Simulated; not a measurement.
# Au3S at 3 levels of theory: results, times and hardware

Au3S has 4 atoms, and is taken here as neutral and with spin multiplicity 2. A run at the PBE0-D4/def2-TZVP level (157 basis functions) took 4.7 s, on 4 threads of an Arm Neoverse V2, building on an earlier run. Every run below took under ten seconds.

Neighbour distances: Au–Au 3.39 to 3.40 Å, Au–S 2.27 Å. Single points, run with an electronic-structure code. Settings: def2-TZVP (157 functions); unrestricted; no search from other starts; core potential; started from an earlier run. Hardware for each run: 4 threads of an Arm Neoverse V2.
- PBE-D4: 3.0 s; energy −805.43146 hartree
- r²SCAN-D4: 7.5 s; energy −805.60854 hartree
- PBE0-D4: 4.7 s; energy −805.30415 hartree

No ratio to PBE-D4 is drawn for r²SCAN-D4 or PBE0-D4, because of a start from an earlier run.

The PBE0-D4 run was launched with `dft run in.yaml --threads 4 --pin off --events-out ev --progress --plain --max-ram 3916MiB`.

Each time is the wall time of a single run on a host shared with other jobs, which makes it rough. The times of the program are those of a development build of December 2026. The results hold for the settings shown, and need not be converged.
